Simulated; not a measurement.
# Tl4BrCl3 at 2 levels of theory: results, times and hardware

The system is a crystal of composition Tl4BrCl3. A relaxation of cell and atoms at the r²SCAN+rVV10 level (8 atoms, 6×6×6 k mesh) needed 2.0 min, on 4 threads of an Arm Neoverse N1. Every run below took under five minutes.

Starting cell: 8 atoms, space group R-3m, edges of 14.976 Å, angles of 17.3°, 32.58 Å³ per atom. Relaxation of cell and atoms, computed with an electronic-structure code. Settings: plane waves to 500 eV with PAW; a 6×6×6 k mesh; no spin polarisation. r²SCAN+rVV10 took 2.0 min on 4 threads of an Arm Neoverse N1. Result: relaxed volume 33.10 Å³/atom, gap 2.42 eV.

Starting cell: 8 atoms, edges of 14.960, 15.015 and 14.987 Å, angles of 17.3°, 17.1° and 17.3°, 32.27 Å³ per atom. Relaxation of cell and atoms, run with an electronic-structure code. Settings: plane waves to 420 eV with PAW; a 4×4×4 k mesh; no spin polarisation. PBEsol took 62 s on 4 threads of an Arm Neoverse N1. Result: relaxed volume 32.61 Å³/atom, gap 1.99 eV.

The r²SCAN+rVV10 run was launched with `dft run input.yaml --threads 4 --pin off --max-ram 4608MiB --backend cpu --events-out ev --progress --plain --runs-dir out`.

Each time is the wall time of a single run on a shared host, where other jobs can slow it. The program was a development build of December 2026, and later builds may differ in speed. Gaps are read on the k mesh, which can miss the band edges. Results belong to these settings; their convergence is not shown here.
